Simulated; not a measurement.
The cost of calculations on KCdCO3F

The system is a crystal of composition KCdCO3F. A run at the PBE0 level (14 atoms, 6×6×2 k mesh) finished in 67 s, on 4 threads of an AMD EPYC 9R45 (Zen 5).

Starting cell: 14 atoms, space group P-6c2, edges of 5.135, 5.135 and 8.846 Å, angles of 90°, 90° and 120°, 14.43 Å³ per atom. Relaxations of cell and atoms, computed with an electronic-structure code. Settings: a 6×6×4 k mesh; no spin polarisation. Each run used 4 threads of an AMD EPYC 9R45 (Zen 5).

Method  Basis                         Relaxed volume (Å³/atom)  Gap (eV)  Wall time
PBE     PAW (an earlier set), 420 eV  15.36                     3.07      22 s
PBEsol  PAW (an earlier set), 420 eV  14.51                     3.13      14 s
r²SCAN  PAW (an earlier set), 500 eV  14.47                     3.69      24 s

No ratio to PBE is drawn for r²SCAN, since the runs differ in settings.

Another cell: 14 atoms, space group P-6c2, edges of 5.124, 5.124 and 8.907 Å, angles of 90°, 90° and 120°, 14.47 Å³ per atom. Single point with forces, stress, DOS, Bader charges, populations and fields on a grid, computed with an electronic-structure code. Settings: plane waves to 420 eV with PAW (an earlier set); a 6×6×2 k mesh; no spin polarisation. PBE0 took 67 s on 4 threads of an AMD EPYC 9R45 (Zen 5). Result: gap 5.67 eV, pressure −0.1 GPa, largest force 0.493 eV/Å.

The PBE0 run was launched with:
    dft run input.yaml --threads 4 --pin off --max-ram 10240MiB --backend cpu --events-out ev --progress --plain --runs-dir out

Each time is the wall time of a single run on a host shared with other jobs, which makes it rough. The program was a development build of December 2026, and later builds may differ in speed. Gaps are read on the k mesh, which can miss the band edges. Results belong to these settings; their convergence is not shown here.
